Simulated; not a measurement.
# The cost of calculations on Mg3NiO4

The system is a crystal of composition Mg3NiO4. A relaxation of cell and atoms at the r²SCAN level (8 atoms, 10×10×10 k mesh) finished in 3.6 min, on 1 thread of an Arm Neoverse V2.

Starting cell: 8 atoms, space group Pm-3m, edges of 4.225 Å, angles of 90°, 9.42 Å³ per atom. Relaxations of cell and atoms, computed with an electronic-structure code. Further output: populations. Settings: a 10×10×10 k mesh; spin-polarised. Hardware for each run: 1 thread of an Arm Neoverse V2.
- PBE (plane waves to 420 eV with PAW): 79 s; relaxed volume 9.42 Å³/atom, no gap, net moment 0.53 μB
- r²SCAN (plane waves to 500 eV with PAW): 3.6 min; relaxed volume 9.24 Å³/atom, gap 1.23 eV, net moment 2.00 μB

No cost ratio is given, since the runs differ in settings.

The r²SCAN run was launched with `dft run input.yaml --threads 1 --pin off --max-ram 2560MiB --backend cpu --events-out ev --progress --plain --runs-dir out`.

Times are wall-clock times, each measured once on a shared host, where other jobs can slow it. The times of the program are those of a development build of December 2026. With spin, its times can include a search for a lower state. Gaps are read on the k mesh, which can miss the band edges. Some runs may not have reached the lowest state. Results belong to these settings; their convergence is not shown here.
